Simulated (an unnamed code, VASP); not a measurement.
# How long does r²SCAN take for Nb8?

The system is a slab of composition Nb8. A relaxation of the atoms at the r²SCAN level (8 atoms, 11×11×1 k mesh) needed 3.5 min in the unnamed code, on 2 threads of an Intel Xeon Platinum 8259CL (Cascade Lake).

Starting cell: 8 atoms, edges of 3.305, 3.305 and 26.566 Å, angles of 90°. Relaxation of the atoms, computed with the unnamed code. Further output: fields on a grid. Settings: plane waves to 500 eV with PAW; an 11×11×1 k mesh; no spin polarisation. r²SCAN took 3.5 min on 2 threads of an Intel Xeon Platinum 8259CL (Cascade Lake). Result: no gap.

Another structure of this composition, at the start: 8 atoms, edges of 3.272, 3.272 and 26.454 Å, angles of 90°. Relaxation of the atoms, run with VASP 6.6.1. Settings: plane waves to 450 eV with PAW (Nb_sv); an 11×11×1 k mesh; no spin polarisation; PBEsol. Result: no gap.

The r²SCAN run was launched with `dft run input.yaml --threads 2 --pin off --max-ram 5120MiB --backend cpu --events-out ev --progress --plain --runs-dir out`.

Times are wall-clock times, each measured once on a host shared with other jobs, which makes it rough. The unnamed code was a development build of December 2026, and later builds may differ in speed. Results belong to these settings; their convergence is not shown here.
